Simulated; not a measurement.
# The cost of calculations on C2H6OSi

C2H6OSi has 10 atoms, and is taken here with a charge of −1 and with spin multiplicity 2. A run at the BHLYP/x2c-TZVPPall level (219 basis functions) needed 17 s, on 2 threads of an Arm Neoverse V2.

Neighbour distances include: Si–O 1.66 Å, Si–C 1.80 to 1.85 Å, C–O 1.48 Å, Si–H 1.48 Å. Single point with forces, computed with an electronic-structure code. Settings: cc-pVTZ-DK (208 functions); unrestricted. revPBE0 took 21 s on 2 threads of an Arm Neoverse V2. Result: energy −445.08808 hartree.

Another geometry was used too. Neighbour distances include: Si–O 1.84 Å, Si–C 1.73 to 1.86 Å, C–O 1.41 Å, Si–H 1.57 Å. The geometry need not be a minimum. Single point with forces, computed with an electronic-structure code. Settings: x2c-TZVPPall (219 functions); unrestricted. BHLYP took 17 s on 2 threads of an Arm Neoverse V2. Result: energy −445.04873 hartree.

The BHLYP/x2c-TZVPPall run was launched with `dft run in.yaml --threads 2 --pin off --events-out ev --progress --plain --max-ram 4352MiB`.

Times are wall-clock times, each measured once on a host shared with other jobs, which makes it rough. The times of the program are those of a development build of December 2026. Unless noted, its times include a search for a lower state from other starts. The results hold for the settings shown, and need not be converged.
